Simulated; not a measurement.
# C2H9Al2N: results and run times by method

C2H9Al2N (SMILES C[C](N)([AlH2])[AlH2]) has 14 atoms, and is taken here as neutral and with spin multiplicity 1. A geometry optimisation at the r²SCAN-D4/def2-SVP level (123 basis functions) needed 54 s, on 2 threads of an Intel Xeon 6975P-C (Granite Rapids).

Neighbour distances at the start include: Al–C 1.98 to 2.03 Å, C–N 1.43 Å, C–C 1.47 Å, Al–H 1.56 to 1.63 Å. Geometry optimisations, computed with an electronic-structure code.
- PBE-D4 (def2-SVP, 123 functions): 22 s on 4 threads of an AMD EPYC 7R43 (Zen 3); energy −620.50598 hartree, dipole 3.58 D
- r²SCAN-D4 (def2-SVP, 123 functions): 54 s on 2 threads of an Intel Xeon 6975P-C (Granite Rapids); energy −620.82654 hartree, dipole 3.54 D
- BHLYP-D4 (STO-3G, 42 functions): 65 s on 1 thread of an Arm Neoverse V2; energy −613.67132 hartree, dipole 2.41 D

No ratio to PBE-D4/def2-SVP is drawn for r²SCAN-D4/def2-SVP or BHLYP-D4/STO-3G, since the runs differ in hardware and settings.

The r²SCAN-D4/def2-SVP run was launched with `dft run input.yaml --threads 2 --pin off --max-ram 3072MiB --backend cpu --events-out ev --progress --plain --runs-dir out`.

Each time is the wall time of a single run on a host shared with other jobs, which makes it rough. The times of the program are those of a development build of December 2026. Unless noted, its times include a search for a lower state from other starts. Results belong to these settings; their convergence is not shown here.
